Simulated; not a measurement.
# Timings for Cd8H22Se8: PBE, PBE0 and more

Cd8H22Se8 has 38 atoms, and is taken here with a charge of +1 and with spin multiplicity 2. A run at the PBE0-D4/def2-TZVP level (836 basis functions) finished in 40 s, on one NVIDIA H100 GPU and 4 threads of an AMD EPYC 7R13 (Zen 3).

Neighbour distances include: Cd–Cd 3.25 to 3.26 Å, Cd–Se 2.64 to 2.94 Å, Cd–H 1.67 to 1.73 Å, Se–H 1.47 to 1.49 Å. No bond of normal length joins Cd8H20Se8 and H2, which come within 2.53 Å. Single points, computed with an electronic-structure code. Settings: def2-TZVP (836 functions); unrestricted; no search from other starts; density fitting; core potential. Each one ran with one NVIDIA H100 GPU and 4 threads of an AMD EPYC 7R13 (Zen 3).

| Method | Energy (hartree) | Wall time | Notes |
| --- | --- | --- | --- |
| PBE-D4 | −20564.81633 | 30 s | started from an earlier run |
| HF | −20546.24944 | 37 s | started from an earlier run |
| PBE0-D4 | −20565.35628 | 40 s |  |

No ratio to PBE-D4 is drawn for PBE0-D4, since the runs differ in settings.

The PBE0-D4 run was launched with `dft run in.yaml --threads 4 --pin off --events-out ev --progress --plain --max-ram 66560MiB --backend cuda --devices 0, --max-vram 37GiB`.

Each time is the wall time of a single run on a shared host, where other jobs can slow it. Other jobs may have used the GPU too. The times of the program are those of a development build of December 2026. The results hold for the settings shown, and need not be converged.
